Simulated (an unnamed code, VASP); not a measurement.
# Si40H17OF7: results and run times by method

The system is a slab of composition Si40H17OF7. A run at the HSE06-D3(BJ) level (65 atoms, 1×1×1 k mesh) needed 7.2 s in the unnamed code, on one NVIDIA H100 GPU and 4 threads of an AMD EPYC 7R13 (Zen 3).

Cell: 65 atoms, edges of 10.862, 10.862 and 24.070 Å, angles of 90°. Single points, computed with the unnamed code. Settings: a 1×1×1 k mesh; no spin polarisation. Each one ran with one NVIDIA H100 GPU and 4 threads of an AMD EPYC 7R13 (Zen 3).

| Method | Basis | Gap (eV) | Largest force (eV/Å) | Wall time | Notes |
| --- | --- | --- | --- | --- | --- |
| PBE | PAW, 420 eV | 1.32 | 0.284 | 2.1 s | also forces |
| revPBE-D3(BJ) | PAW, 420 eV | 1.37 | 0.299 | 2.7 s | also forces |
| r²SCAN | PAW, 500 eV | 1.58 | 0.550 | 3.8 s | also forces |
| HSE06-D3(BJ) | PAW, 420 eV | 2.07 | – | 7.2 s |  |

No ratio to PBE is drawn for r²SCAN or HSE06-D3(BJ), since the runs differ in settings. The gap is 0.75 eV wider with HSE06-D3(BJ) than with PBE.

The cell is the same as above. Single points with forces and stress, computed with VASP 6.6.1. Settings: a 1×1×1 k mesh; no spin polarisation.

| Method | Basis | Gap (eV) | Largest force (eV/Å) | Hardware | Notes |
| --- | --- | --- | --- | --- | --- |
| PBE-D3(BJ) | PAW (F, H, O, Si), 520 eV | 1.32 | 0.283 | 1 MPI rank, Intel Xeon |  |
| r²SCAN+rVV10 | PAW (F, H, O, Si), 580 eV | 1.56 | 0.483 | 1 MPI rank, AMD EPYC (Zen 5) |  |
| HSE06-D3(BJ) | PAW (F, H, O, Si), 520 eV | 2.09 | 0.556 | 1 × NVIDIA H100 + 4 MPI ranks, AMD EPYC 7R13 (Zen 3) | PRECFOCK = Fast |

The gap is 0.77 eV wider with HSE06-D3(BJ) than with PBE-D3(BJ).

Each step of the HSE06-D3(BJ) (VASP) run was launched with `mpirun -np 4 vasp_gam > vasp.out`.

Each time is the wall time of a single run on a host shared with other jobs, which makes it rough. Other jobs may have used the GPU too. The times of the unnamed code are those of a development build of December 2026. Gaps lie between the cell's highest filled and lowest empty level on the k mesh. Results belong to these settings; their convergence is not shown here.
